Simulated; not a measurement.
How long does CCSD(T) take for C2H11B2NSi?

C2H11B2NSi (SMILES NBCBC[SiH3]) has 17 atoms, and is taken here as neutral and with spin multiplicity 1. A run at the CCSD(T)/def2-SVP level (143 basis functions) took 19 s, on 4 threads of an Arm Neoverse V2. Every run below took under a minute.

Neighbour distances include: Si–C 1.90 Å, B–N 1.40 Å, B–C 1.56 to 1.59 Å, Si–H 1.49 Å. Single points, computed with an electronic-structure code. Hardware for each run: 4 threads of an Arm Neoverse V2.

Method   Basis                       Energy (hartree)  Correlation energy (hartree)  Wall time  Notes
MP2      def2-TZVPP (351 functions)  −475.92355        −0.89541                      7.2 s      10 frozen orbitals
CCSD(T)  def2-SVP (143 functions)    −475.55643        −0.83433                      19 s       10 frozen orbitals

No cost ratio is given, since the runs differ in settings.

Another geometry was used too. Neighbour distances include: Si–C 1.91 Å, B–N 1.38 Å, B–C 1.56 to 1.60 Å, Si–H 1.46 to 1.47 Å. Single point, run with an electronic-structure code. Settings: def2-SVP (143 functions); no search from other starts. r²SCAN-D4 took 1.9 s on 4 threads of an Arm Neoverse V2. Result: energy −476.44774 hartree.

The CCSD(T)/def2-SVP run was launched with:
    dft run input.yaml --threads 4 --pin off --max-ram 7830MiB --events-out events.jsonl --progress --plain --runs-dir runs

Times are wall-clock times, each measured once on a shared host, where other jobs can slow it. The program was a development build of December 2026, and later builds may differ in speed. Unless noted, its times include a search for a lower state from other starts. Results belong to these settings; their convergence is not shown here.
